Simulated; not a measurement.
# The cost of calculations on B15

B15 has 15 atoms, and is taken here as neutral and with spin multiplicity 2. A run at the PBE0-D4/def2-SVP level (210 basis functions) finished in 15 s, on 4 threads of an Arm Neoverse V1. Every run below took under a minute.

Neighbour distances: B–B 1.54 to 1.88 Å. Single points, computed with an electronic-structure code. Settings: no search from other starts. Each one ran with 4 threads of an Arm Neoverse V1.

| Method | Basis | Energy (hartree) | Wall time | Notes |
| --- | --- | --- | --- | --- |
| LDA | 6-31G (135 functions) | −368.29794 | 1.3 s | restricted open-shell |
| PBE-D4 | def2-SVP (210 functions) | −371.68172 | 7.0 s | unrestricted; started from an earlier run |
| PBE0-D4 | def2-SVP (210 functions) | −371.72292 | 15 s | unrestricted |

No ratio to PBE-D4/def2-SVP is drawn for PBE0-D4/def2-SVP, since the runs differ in settings.

The PBE0-D4/def2-SVP run was launched with `dft run in.yaml --threads 4 --pin off --events-out ev --progress --plain --max-ram 6963MiB`.

Each time is the wall time of a single run on a shared host, where other jobs can slow it. The times of the program are those of a development build of December 2026. Results belong to these settings; their convergence is not shown here.
